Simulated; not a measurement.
# The cost of calculations on CuSiPH6

CuSiPH6 has 9 atoms, and is taken here as neutral and with spin multiplicity 1. A run at the CCSD(T)/def2-TZVPP level (232 basis functions) took 80 s, on 4 threads of an Arm Neoverse V2, building on an earlier run.

Neighbour distances: Cu–P 2.29 Å, Cu–Si 2.30 Å, P–H 1.42 Å, Si–H 1.51 Å. Single points, run with an electronic-structure code. Settings: no search from other starts. Each run used 4 threads of an Arm Neoverse V2.

| Method | Basis | Energy (hartree) | Correlation energy (hartree) | HOMO–LUMO gap (eV) | Wall time | Notes |
| --- | --- | --- | --- | --- | --- | --- |
| PBE-D4 | def2-TZVP (155 functions) | −2274.44880 | – | 3.50 | 1.3 s | started from an earlier run |
| B97M-V | def2-TZVP (155 functions) | −2274.49995 | – | 3.70 | 8.0 s | started from an earlier run |
| r²SCAN-D4 | def2-TZVP (155 functions) | −2274.93537 | – | 3.79 | 3.0 s | started from an earlier run |
| HF | 6-31G (65 functions) | −2271.62277 | – | 9.54 | 0.35 s |  |
| B3LYP-D4 | def2-TZVP (155 functions) | −2275.11199 | – | 4.84 | 2.0 s | started from an earlier run |
| HSE06-D4 | def2-TZVP (155 functions) | −2274.48423 | – | 4.41 | 2.2 s | started from an earlier run |
| ωB97M-V | def2-TZVP (155 functions) | −2274.84031 | – | 9.03 | 7.0 s | started from an earlier run |
| B2PLYP | def2-TZVP (155 functions) | −2274.43901 | – | – | 3.2 s | 19 frozen orbitals; started from an earlier run |
| MP2 | def2-TZVP (155 functions) | −2272.84541 | −0.74404 | – | 1.5 s | 19 frozen orbitals; started from an earlier run |
| RPA@PBE | def2-TZVP (155 functions) | −2273.14549 | −1.12609 | – | 2.8 s | 19 frozen orbitals; started from an earlier run |
| CCSD(T) | def2-TZVPP (232 functions) | −2272.96016 | −0.85656 | – | 80 s | 19 frozen orbitals; started from an earlier run |

No ratio to PBE-D4/def2-TZVP is drawn for the higher levels, because of different settings or a start from an earlier run.

The CCSD(T)/def2-TZVPP run was launched with `dft run in.yaml --threads 4 --pin off --events-out ev --progress --plain --max-ram 3916MiB`.

Each time is the wall time of a single run on a shared host, where other jobs can slow it. The times of the program are those of a development build of December 2026. The results hold for the settings shown, and need not be converged.
